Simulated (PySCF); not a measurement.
C3H2F3S2 at 2 levels of theory: results, times and hardware

C3H2F3S2 (SMILES FC(F)(F)SC=C[S-]) has 10 atoms, and is taken here with a charge of −1 and with spin multiplicity 1. An NMR calculation at the PBE0/pcSseg-1 level (160 basis functions) needed 16 s in PySCF, on 1 thread of an Intel Xeon 6975P-C (Granite Rapids).

Neighbour distances: C–S 1.67 to 1.84 Å, C–F 1.33 to 1.36 Å, C–C 1.36 Å, C–H 1.08 to 1.09 Å. NMR calculations, run with PySCF 2.14.0 (with in-house routines). Settings: density fitting. Each one ran with 1 thread of an Intel Xeon 6975P-C (Granite Rapids).

Method  Basis                     Mean C shielding (ppm)  Mean H shielding (ppm)  HOMO–LUMO gap (eV)  Wall time  Notes
revPBE  6-31G* (124 functions)    66.5                    26.09                   2.96                14 s
PBE0    pcSseg-1 (160 functions)  47.1                    25.01                   4.88                16 s       also field gradients and a triplet excitation

No cost ratio is given, since the runs differ in settings.

Each time is the wall time of a single run on a shared host, where other jobs can slow it. The results hold for the settings shown, and need not be converged.
